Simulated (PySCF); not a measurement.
The cost of calculations on C4H8FN

C4H8FN (SMILES NCC1CC1F) has 14 atoms, and is taken here as neutral and with spin multiplicity 1. An NMR calculation at the PBE0/pcSseg-1 level (142 basis functions) needed 24 s in PySCF, on 1 thread of an Arm Neoverse V1. Every run below took under a minute.

Neighbour distances include: C–F 1.36 Å, C–N 1.45 Å, C–C 1.49 to 1.52 Å, N–H 1.01 Å. NMR calculations, run with PySCF 2.14.0 (with in-house routines). Settings: pcSseg-1 (142 functions); density fitting.

Method  Mean C shielding (ppm)  Mean H shielding (ppm)  HOMO–LUMO gap (eV)  Wall time  Hardware                         Notes
KT3     143.4                   30.05                   5.98                5.6 s      1 thread, AMD EPYC 9R45 (Zen 5)  continuum solvent, benzene
PBE0    145.8                   30.10                   8.23                24 s       1 thread, Arm Neoverse V1        also field gradients

No ratio is drawn from the two times, since the runs differ in hardware and settings.

Times are wall-clock times, each measured once on a host shared with other jobs, which makes it rough. Results belong to these settings; their convergence is not shown here.
